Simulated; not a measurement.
# Timings for LiAuF6: PBEsol and r²SCAN

The system is a crystal of composition LiAuF6. A relaxation of cell and atoms at the r²SCAN level (8 atoms, 4×4×4 k mesh) needed 38 s, on 1 thread of an Intel Xeon at 2.7 GHz. Every run below took under five minutes.

Starting cell: 8 atoms, space group Fm-3m, edges of 5.393 Å, angles of 60°, 13.86 Å³ per atom. Relaxation of cell and atoms, run with an electronic-structure code. Settings: plane waves to 500 eV with PAW; a 4×4×4 k mesh; no spin polarisation. r²SCAN took 38 s on 1 thread of an Intel Xeon at 2.7 GHz. Result: relaxed volume 15.06 Å³/atom, gap 2.42 eV.

Starting cell: 8 atoms, space group P1, edges of 5.491, 5.597 and 5.509 Å, angles of 60.1°, 60.2° and 60°, 15.00 Å³ per atom. Relaxation of cell and atoms, run with an electronic-structure code. Settings: plane waves to 420 eV with PAW; a 4×4×4 k mesh; no spin polarisation. PBEsol took 62 s on 4 threads of an Arm Neoverse V2. Result: relaxed volume 12.67 Å³/atom, gap 2.16 eV.

The r²SCAN run was launched with `dft run input.yaml --threads 1 --pin off --max-ram 2560MiB --backend cpu --events-out ev --progress --plain --runs-dir out`.

Each time is the wall time of a single run on a host shared with other jobs, which makes it rough. The program was a development build of December 2026, and later builds may differ in speed. Gaps are read on the k mesh, which can miss the band edges. Results belong to these settings; their convergence is not shown here.
